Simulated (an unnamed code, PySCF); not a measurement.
# CH5BrOSi2 at 14 levels of theory: results, times and hardware

CH5BrOSi2 (SMILES [SiH3][SiH]1OC1Br) has 10 atoms, and is taken here as neutral and with spin multiplicity 1. A run at the CCSD(T)/def2-TZVPP level (264 basis functions) needed 3.5 min in the unnamed code, on 4 threads of an Intel Xeon Platinum 8259CL (Cascade Lake).

Neighbour distances include: C–Br 1.93 Å, Si–Si 2.33 Å, Si–O 1.69 Å, Si–C 1.82 Å. Single points, computed with the unnamed code. Hardware for each run: 4 threads of an Intel Xeon Platinum 8259CL (Cascade Lake).

| Method | Basis | Energy (hartree) | Correlation energy (hartree) | HOMO–LUMO gap (eV) | Dipole (D) | Wall time | Notes |
| --- | --- | --- | --- | --- | --- | --- | --- |
| LDA | def2-TZVPP (264 functions) | −3262.73113 | – | 3.75 | – | 2.3 s |  |
| BLYP-D4 | def2-TZVPP (264 functions) | −3269.52931 | – | 3.76 | – | 3.5 s |  |
| B97M-V | def2-TZVPP (264 functions) | −3268.88949 | – | 4.15 | – | 10 s |  |
| r²SCAN-D4 | def2-TZVPP (264 functions) | −3269.39684 | – | 4.15 | 3.13 | 7.5 s | also forces |
| HSE06-D4 | def2-TZVPP (264 functions) | −3268.84447 | – | 4.96 | – | 7.0 s |  |
| LC-ωPBE | def2-TZVPP (264 functions) | −3268.90888 | – | 10.49 | – | 4.9 s |  |
| PBE0-D4 | def2-TZVPP (264 functions) | −3268.85920 | – | 5.73 | – | 5.5 s |  |
| PBE-QIDH | def2-TZVPP (264 functions) | −3268.35168 | – | – | – | 9.5 s | 21 frozen orbitals |
| MP2 | def2-QZVPP (493 functions) | −3267.31647 | −1.28463 | – | – | 32 s | 21 frozen orbitals |
| RPA@PBE | def2-TZVPP (264 functions) | −3267.38480 | −1.50334 | – | – | 8.5 s | 21 frozen orbitals |
| CCSD(T) | def2-TZVPP (264 functions) | −3266.95978 | −1.00081 | – | – | 3.5 min | 21 frozen orbitals |

With matching settings and hardware, PBE-QIDH/def2-TZVPP took about 4.1 times as long as LDA/def2-TZVPP, RPA@PBE/def2-TZVPP about 3.7 times and CCSD(T)/def2-TZVPP about 91 times. No ratio to LDA/def2-TZVPP is drawn for r²SCAN-D4/def2-TZVPP or MP2/def2-QZVPP, since the runs differ in settings.

Neighbour distances include: C–Br 1.93 Å, Si–Si 2.33 Å, Si–O 1.69 Å, Si–C 1.82 Å. Single points with forces, run with PySCF 2.14.0. Settings: def2-SVP (121 functions). Each run used 1 thread of an Intel Xeon at 2.7 GHz.

| Method | Energy (hartree) | HOMO–LUMO gap (eV) | Dipole (D) |
| --- | --- | --- | --- |
| BP86 | −3269.19354 | 3.91 | 2.72 |
| HF | −3265.28935 | 11.90 | 3.80 |
| PBE0 | −3268.19291 | 5.89 | 3.05 |

The CCSD(T)/def2-TZVPP run was launched with `dft run in.yaml --threads 4 --pin off --events-out ev --progress --plain --max-ram 10444MiB`.

Each time is the wall time of a single run on a host shared with other jobs, which makes it rough. The times of the unnamed code are those of a development build of December 2026. Unless noted, its times include a search for a lower state from other starts. The results hold for the settings shown, and need not be converged.
